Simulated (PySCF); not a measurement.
# What BP86 and PBE0 cost for C4H6BF3O2

C4H6BF3O2 (SMILES FC(F)(F)C1COBOC1) has 16 atoms, and is taken here as neutral and with spin multiplicity 1. An NMR calculation at the PBE0/pcSseg-1 level (200 basis functions) finished in 38 s in PySCF, on 1 thread of an Arm Neoverse V2. Every run below took under a minute.

Neighbour distances include: C–F 1.34 Å, C–O 1.41 Å, B–O 1.35 Å, C–C 1.52 to 1.54 Å. NMR calculations, run with PySCF 2.14.0 (with in-house routines). Settings: pcSseg-1 (200 functions); density fitting. Each one ran with 1 thread of an Arm Neoverse V2.
- BP86: 38 s; mean C shielding 102.4 ppm, mean H shielding 27.61 ppm, HOMO–LUMO gap 7.01 eV
- PBE0 (also field gradients and fields on a grid): 38 s; mean C shielding 110.6 ppm, mean H shielding 27.70 ppm, HOMO–LUMO gap 9.46 eV

No ratio is drawn from the two times, since the runs differ in settings.

Times are wall-clock times, each measured once on a host shared with other jobs, which makes it rough. The results hold for the settings shown, and need not be converged.
